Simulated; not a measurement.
# What BLYP and CCSD(T) cost for C2H5AlGaN

C2H5AlGaN has 10 atoms, and is taken here as neutral and with spin multiplicity 1. A run at the CCSD(T)/def2-TZVPP level (253 basis functions) finished in 3.3 min, on 4 threads of an Arm Neoverse V2.

Neighbour distances include: Ga–Al 2.52 Å, Ga–C 1.99 Å, Al–C 1.95 Å, C–N 1.16 Å. Single points, computed with an electronic-structure code. Each run used 4 threads of an Arm Neoverse V2.

| Method | Basis | Energy (hartree) | Correlation energy (hartree) | HOMO–LUMO gap (eV) | Dipole (D) | Wall time | Notes |
| --- | --- | --- | --- | --- | --- | --- | --- |
| BLYP-D4 | def2-TZVPP (253 functions) | −2301.33975 | – | 3.01 | – | 2.5 s |  |
| revPBE-D4 | def2-TZVPP (253 functions) | −2301.08410 | – | 3.03 | – | 2.5 s |  |
| B97M-V | def2-TZVPP (253 functions) | −2300.86226 | – | 3.25 | – | 11 s |  |
| r²SCAN-D4 | def2-TZVPP (253 functions) | −2301.17387 | – | 3.34 | 4.01 | 6.0 s | also forces |
| HSE06-D4 | def2-TZVPP (253 functions) | −2300.74872 | – | 3.92 | – | 4.3 s |  |
| PBE0-D4 | def2-TZVPP (253 functions) | −2300.76305 | – | 4.68 | – | 3.7 s |  |
| ωB97X-V | def2-TZVPP (253 functions) | −2301.02806 | – | 8.74 | – | 9.5 s |  |
| PBE-QIDH | def2-TZVPP (253 functions) | −2300.30623 | – | – | – | 7.5 s | 17 frozen orbitals |
| MP2 | def2-QZVPP (480 functions) | −2299.45878 | −1.10232 | – | – | 32 s | 17 frozen orbitals |
| RPA@PBE | def2-TZVPP (253 functions) | −2299.56749 | −1.33544 | – | – | 7.5 s | 17 frozen orbitals |
| CCSD(T) | def2-TZVPP (253 functions) | −2299.18809 | −0.88409 | – | – | 3.3 min | 17 frozen orbitals |

On like hardware and at like settings, PBE-QIDH/def2-TZVPP took about 3.1 times as long as BLYP-D4/def2-TZVPP, RPA@PBE/def2-TZVPP about 3.1 times and CCSD(T)/def2-TZVPP about 81 times. No ratio to BLYP-D4/def2-TZVPP is drawn for r²SCAN-D4/def2-TZVPP or MP2/def2-QZVPP, since the runs differ in settings.

The CCSD(T)/def2-TZVPP run was launched with `dft run in.yaml --threads 4 --pin off --events-out ev --progress --plain --max-ram 10444MiB`.

Each time is the wall time of a single run on a host shared with other jobs, which makes it rough. The times of the program are those of a development build of December 2026. Unless noted, its times include a search for a lower state from other starts. Results belong to these settings; their convergence is not shown here.
